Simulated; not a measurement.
# CH5FNO at 2 levels of theory: results, times and hardware

CH5FNO (SMILES [NH3+]C(O)F) has 9 atoms, and is taken here with a charge of +1 and with spin multiplicity 3, which need not be its ground state. A run at the PBE0/def2-TZVPD level (199 basis functions) finished in 9.9 s, on 2 threads of an Arm Neoverse V2. Every run below took under a minute.

Neighbour distances include: C–F 1.34 Å, C–O 1.34 Å, C–N 1.51 Å, O–H 0.97 Å. Single point, run with an electronic-structure code. Settings: def2-TZVPD (199 functions); unrestricted. PBE0 took 9.9 s on 2 threads of an Arm Neoverse V2. Result: energy −270.17956 hartree.

Another geometry was used too. Neighbour distances include: C–F 1.35 Å, C–O 1.34 Å, C–N 1.51 Å, O–H 0.97 Å. Single point, run with an electronic-structure code. Settings: def2-SVP (81 functions); unrestricted; no search from other starts. r²SCAN-D4 took 2.4 s on 2 threads of an Arm Neoverse V2. Result: energy −270.00018 hartree.

The PBE0/def2-TZVPD run was launched with `dft run input.yaml --threads 2 --pin off --max-ram 4350MiB --events-out events.jsonl --progress --plain --runs-dir runs`.

Times are wall-clock times, each measured once on a shared host, where other jobs can slow it. The program was a development build of December 2026, and later builds may differ in speed. Unless noted, its times include a search for a lower state from other starts. The results hold for the settings shown, and need not be converged.
